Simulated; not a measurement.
# What HF and r²SCAN cost for CH4NNaO

CH4NNaO has 8 atoms, and is taken here as neutral and with spin multiplicity 1. A run at the r²SCAN-D4/def2-SVP level (77 basis functions) took 2.2 s, on 1 thread of an Arm Neoverse V1. Every run below took under ten seconds.

Neighbour distances include: Na–O 2.04 Å, Na–N 2.11 Å, Na–C 2.45 Å, C–O 1.59 Å. Single points, run with an electronic-structure code. Each run used 1 thread of an Arm Neoverse V1.
- r²SCAN-D4 (def2-SVP, 77 functions; no search from other starts): 2.2 s; energy −332.45813 hartree
- HF (STO-3G, 28 functions): 0.14 s; energy −327.13290 hartree

No ratio is drawn from the two times, since the runs differ in settings.

The r²SCAN-D4/def2-SVP run was launched with `dft run input.yaml --threads 1 --pin off --max-ram 2610MiB --events-out events.jsonl --progress --plain --runs-dir runs`.

Each time is the wall time of a single run on a host shared with other jobs, which makes it rough. The times of the program are those of a development build of December 2026. Unless noted, its times include a search for a lower state from other starts. Results belong to these settings; their convergence is not shown here.
